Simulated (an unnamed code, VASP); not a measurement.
# Timings for ZrN: PBE, B3LYP and more

The system is a crystal of composition ZrN. A relaxation of cell and atoms at the B3LYP level (2 atoms, 5×5×5 k mesh) finished in 29 s in the unnamed code, on 2 threads of an Arm Neoverse V1.

Starting cell: 2 atoms, space group Fm-3m, edges of 3.253 Å, angles of 60°, 12.17 Å³ per atom. Relaxations of cell and atoms, computed with the unnamed code. Settings: no spin polarisation.

| Method | Basis | k mesh | Relaxed volume (Å³/atom) | Gap (eV) | Wall time | Hardware | Notes |
| --- | --- | --- | --- | --- | --- | --- | --- |
| PBE-D4 | PAW, 420 eV | 10×10×10 | 11.91 | none | 5.6 s | 2 threads, Arm Neoverse V1 |  |
| RPBE | PAW, 420 eV | 10×10×10 | 12.32 | none | 2.4 s | 2 threads, Arm Neoverse V1 |  |
| r²SCAN | PAW (an earlier set), 500 eV | 12×12×12 | 12.06 | none | 6.9 s | 2 threads, Arm Neoverse V1 |  |
| HF | PAW, 420 eV | 5×5×5 | 12.27 | none | 67 s | 2 threads, Intel Xeon Platinum 8259CL (Cascade Lake) |  |
| B3LYP | PAW, 420 eV | 5×5×5 | 12.23 | none | 29 s | 2 threads, Arm Neoverse V1 | also fields on a grid |
| HSE06 | PAW, 420 eV | 5×5×5 | 11.86 | none | 50 s | 2 threads, Arm Neoverse V1 |  |
| PBE0 | PAW, 420 eV | 5×5×5 | 11.87 | none | 63 s | 2 threads, Intel Xeon Platinum 8259CL (Cascade Lake) | also fields on a grid |

No ratio to PBE-D4 is drawn for the higher levels, since the runs differ in hardware or settings.

The starting cell is the same as at the start above. Relaxations of cell and atoms, run with VASP 6.6.1. Settings: no spin polarisation.

| Method | Basis | k mesh | Relaxed volume (Å³/atom) | Gap (eV) | Hardware |
| --- | --- | --- | --- | --- | --- |
| PBE | PAW (N, Zr_sv), 600 eV | 14×14×14 | 12.13 | none | 1 MPI rank, Intel Xeon 6975P-C (Granite Rapids) |
| r²SCAN | PAW (N, Zr_sv), 520 eV | 12×12×12 | 12.07 | none | 1 MPI rank, AMD EPYC 9R14 (Zen 4) |
| HF | PAW (N, Zr_sv), 600 eV | 5×5×5 | 12.28 | none | 1 MPI rank, Intel Xeon Platinum 8488C (Sapphire Rapids) |

The B3LYP run was launched with `dft run input.yaml --threads 2 --pin off --max-ram 5632MiB --backend cpu --events-out ev --progress --plain --runs-dir out`.

Each time is the wall time of a single run on a shared host, where other jobs can slow it. The times of the unnamed code are those of a development build of December 2026. The 5×5×5 mesh is coarse, and a denser one would cost more. Results belong to these settings; their convergence is not shown here.
